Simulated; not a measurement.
# What PBE0 and CCSD(T) cost for GaAlSiH5F

GaAlSiH5F has 9 atoms, and is taken here as neutral and with spin multiplicity 1. A run at the CCSD(T)/def2-SVP level (107 basis functions) finished in 4.5 s, on 2 threads of an Intel Xeon 6975P-C (Granite Rapids). Every run below took under ten seconds.

Neighbour distances include: Ga–Al 2.62 Å, Al–Si 2.44 Å, Al–F 1.76 Å, Si–H 1.50 Å. Single points, run with an electronic-structure code. Each run used 2 threads of an Intel Xeon 6975P-C (Granite Rapids).
- PBE0 (def2-TZVPD, 225 functions; also forces): 6.0 s; energy −2559.16494 hartree, HOMO–LUMO gap 5.79 eV, dipole 1.81 D
- MP2 (def2-TZVPP, 233 functions; 20 frozen orbitals): 3.6 s; energy −2557.25839 hartree, correlation energy −0.68291 hartree
- CCSD(T) (def2-SVP, 107 functions; 20 frozen orbitals): 4.5 s; energy −2556.62935 hartree, correlation energy −0.61861 hartree

No ratio to PBE0/def2-TZVPD is drawn for MP2/def2-TZVPP or CCSD(T)/def2-SVP, since the runs differ in settings.

The CCSD(T)/def2-SVP run was launched with `dft run input.yaml --threads 2 --pin off --max-ram 4350MiB --events-out events.jsonl --progress --plain --runs-dir runs`.

Times are wall-clock times, each measured once on a host shared with other jobs, which makes it rough. The times of the program are those of a development build of December 2026. Unless noted, its times include a search for a lower state from other starts. Results belong to these settings; their convergence is not shown here.
